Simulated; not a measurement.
# How long does B3LYP take for C2H3ClS2?

C2H3ClS2 (SMILES CCl.S=C=S) has 8 atoms, and is taken here as neutral and with spin multiplicity 1. A run at the B3LYP-D3(BJ)-ATM/def2-TZVP level (191 basis functions) finished in 20 s, on 1 thread of an Intel Xeon at 2.5 GHz (Skylake/Cascade Lake). Every run below took under a minute.

Neighbour distances: C–Cl 1.78 Å, C–S 1.55 Å, C–H 1.09 Å. No bond of normal length joins CH3Cl and CS2, which come within 3.11 Å. Single points, run with an electronic-structure code. Settings: def2-TZVP (191 functions). Hardware for each run: 1 thread of an Intel Xeon at 2.5 GHz (Skylake/Cascade Lake).

| Method | Energy (hartree) | Wall time |
| --- | --- | --- |
| BLYP | −1334.64179 | 15 s |
| B97M-V | −1334.35035 | 40 s |
| r²SCAN-D4 | −1334.54073 | 20 s |
| B3LYP-D3(BJ)-ATM | −1334.73359 | 20 s |
| r²SCAN50-D3(BJ)-ATM | −1334.48496 | 32 s |
| ωB97X | −1334.62566 | 36 s |

No ratio to BLYP is drawn for the higher levels, because of possibly different loads on the hosts. A busy host probably lengthened several of these runs.

The B3LYP-D3(BJ)-ATM run was launched with `dft run input.yaml --threads 1 --pin off --max-ram 2610MiB --events-out events.jsonl --progress --plain --runs-dir runs`.

Each time is the wall time of a single run on a host shared with other jobs, which makes it rough. The times of the program are those of a development build of December 2026. Unless noted, its times include a search for a lower state from other starts. Results belong to these settings; their convergence is not shown here.
